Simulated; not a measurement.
# Ge at 3 levels of theory: results, times and hardware

The system is a periodic cell of composition Ge. A run at the HSE06 level (54 atoms, 1×1×1 shifted k mesh) needed 1.8 min, on one NVIDIA H100 GPU and 2 threads of an AMD EPYC 7R13 (Zen 3). Every run below took under five minutes.

Cell: 54 atoms, space group Fd-3m, edges of 12.032 Å, angles of 60°, 22.81 Å³ per atom. Single points with forces and stress, computed with an electronic-structure code. Settings: no spin polarisation. Hardware for each run: one NVIDIA H100 GPU and 2 threads of an AMD EPYC 7R13 (Zen 3).

| Method | Basis | k mesh | Gap (eV) | Pressure (GPa) | Largest force (eV/Å) | Wall time |
| --- | --- | --- | --- | --- | --- | --- |
| PBE | PAW (an earlier set), 420 eV | 2×2×2 shifted | 0.37 | 3.1 | 0.036 | 3.1 s |
| r²SCAN | PAW (an earlier set), 500 eV | 1×1×1 shifted | 0.67 | 0.9 | 0.072 | 7.3 s |
| HSE06 | PAW (an earlier set), 420 eV | 1×1×1 shifted | – | 1.3 | 0.082 | 1.8 min |

No ratio to PBE is drawn for r²SCAN or HSE06, since the runs differ in settings. At one k point in this cell, the results of HSE06 may be off.

Each time is the wall time of a single run on a host shared with other jobs, which makes it rough. Other jobs may have used the GPU too. The program was a development build of December 2026, and later builds may differ in speed. Gaps are read on the k mesh, which can miss the band edges. Results belong to these settings; their convergence is not shown here.
